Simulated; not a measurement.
Au2H4: results and run times by method

Au2H4 has 6 atoms, and is taken here as neutral and with spin multiplicity 1. A run at the PBE0-D4/def2-TZVP level (104 basis functions) finished in 0.85 s, on 4 threads of an Arm Neoverse V2.

Neighbour distances: Au–Au 2.64 Å, Au–H 1.85 Å. Single points, run with an electronic-structure code. Settings: def2-TZVP (104 functions); core potential. Each run used 4 threads of an Arm Neoverse V2.

Method     Energy (hartree)  HOMO–LUMO gap (eV)  Wall time  Notes
PBE-D4     −273.94230        4.39                0.70 s     no search from other starts; started from an earlier run
r²SCAN-D4  −273.97744        4.78                1.6 s      no search from other starts; started from an earlier run
PBE0-D4    −273.84491        5.69                0.85 s

No ratio to PBE-D4 is drawn for r²SCAN-D4 or PBE0-D4, because of different settings or a start from an earlier run.

The PBE0-D4 run was launched with:
    dft run in.yaml --threads 4 --pin off --events-out ev --progress --plain --max-ram 3916MiB

Each time is the wall time of a single run on a shared host, where other jobs can slow it. The times of the program are those of a development build of December 2026. Unless noted, its times include a search for a lower state from other starts. Results belong to these settings; their convergence is not shown here.
